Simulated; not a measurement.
# C8H14O2 at 5 levels of theory: results, times and hardware

C8H14O2 has 24 atoms, and is taken here with a charge of +1 and with spin multiplicity 2. A run at the MP2/def2-SVP level (210 basis functions) finished in 12 s, on 8 threads of an Arm Neoverse V1.

Neighbour distances: C–O 1.23 to 1.53 Å, C–C 1.37 to 1.52 Å, C–H 1.09 to 1.11 Å. Single points, run with an electronic-structure code. Settings: def2-SVP (210 functions); unrestricted. Each run used 8 threads of an Arm Neoverse V1.

| Method | Energy (hartree) | Correlation energy (hartree) | Wall time | Notes |
| --- | --- | --- | --- | --- |
| PBE | −462.49277 | – | 5.7 s |  |
| r²SCAN | −462.80520 | – | 11 s |  |
| HF | −460.18015 | – | 12 s |  |
| B3LYP | −463.07115 | – | 6.0 s |  |
| MP2 | −461.60308 | −1.42292 | 12 s | 10 frozen orbitals |

No ratio to PBE is drawn for r²SCAN, B3LYP or MP2, because of searches for a lower state. ⟨S²⟩ of the unrestricted determinant reaches 0.90, against 0.75 for a pure spin state.

The MP2 run was launched with `dft run job.yaml --threads 8 --pin off --max-ram 17400MiB --events-out events.jsonl --progress --plain --runs-dir runs`.

Each time is the wall time of a single run on a shared host, where other jobs can slow it. The times of the program are those of a development build of December 2026. Unless noted, its times include a search for a lower state from other starts. Results belong to these settings; their convergence is not shown here.
